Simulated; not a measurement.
# GaH3OCl2 at 2 levels of theory: results, times and hardware

GaH3OCl2 has 7 atoms, and is taken here as neutral and with spin multiplicity 1. A geometry optimisation at the PBE0/def2-SVPD level (139 basis functions) finished in 76 s, on 4 threads of an Arm Neoverse V2. Every run below took under five minutes.

Neighbour distances at the start include: Ga–Cl 2.14 Å, Ga–O 1.78 Å, Ga–H 1.57 Å, Cl–H 1.33 Å. No bond of normal length joins GaH2OCl and HCl, which come within 1.86 Å. Geometry optimisation, computed with an electronic-structure code. Settings: def2-SVPD (139 functions). PBE0 took 76 s on 4 threads of an Arm Neoverse V2. Result: energy −2921.16191 hartree, dipole 2.47 D.

Neighbour distances at the start include: Ga–Cl 2.18 Å, Ga–O 1.80 Å, Ga–H 1.56 Å, Cl–H 1.34 Å. No bond of normal length joins GaH2OCl and HCl, which come within 2.20 Å. Geometry optimisation, computed with an electronic-structure code. Settings: def2-SVP (97 functions). BLYP took 25 s on 2 threads of an Arm Neoverse V2. Result: energy −2921.85096 hartree, dipole 3.20 D.

The PBE0/def2-SVPD run was launched with `dft run input.yaml --threads 4 --pin off --max-ram 5120MiB --backend cpu --events-out ev --progress --plain --runs-dir out`.

Each time is the wall time of a single run on a host shared with other jobs, which makes it rough. The program was a development build of December 2026, and later builds may differ in speed. Unless noted, its times include a search for a lower state from other starts. The results hold for the settings shown, and need not be converged.
